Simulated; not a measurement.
# C6H6OSe at 2 levels of theory: results, times and hardware

C6H6OSe (SMILES C=Cc1c[se]c(O)c1) has 14 atoms, and is taken here as neutral and with spin multiplicity 1. A run at the r²SCAN-D4/def2-SVP level (160 basis functions) took 2.9 s, on 4 threads of an Arm Neoverse V1. Every run below took under ten seconds.

Neighbour distances include: C–Se 1.86 to 1.89 Å, C–O 1.35 Å, C–C 1.33 to 1.45 Å, O–H 0.96 Å. Single points, computed with an electronic-structure code. Hardware for each run: 4 threads of an Arm Neoverse V1.
- r²SCAN-D4 (def2-SVP, 160 functions; no search from other starts): 2.9 s; energy −2708.27904 hartree
- HF (STO-3G, 59 functions): 0.37 s; energy −2675.23814 hartree

No ratio is drawn from the two times, since the runs differ in settings.

The r²SCAN-D4/def2-SVP run was launched with `dft run input.yaml --threads 4 --pin off --max-ram 7830MiB --events-out events.jsonl --progress --plain --runs-dir runs`.

Times are wall-clock times, each measured once on a host shared with other jobs, which makes it rough. The program was a development build of December 2026, and later builds may differ in speed. Unless noted, its times include a search for a lower state from other starts. Results belong to these settings; their convergence is not shown here.
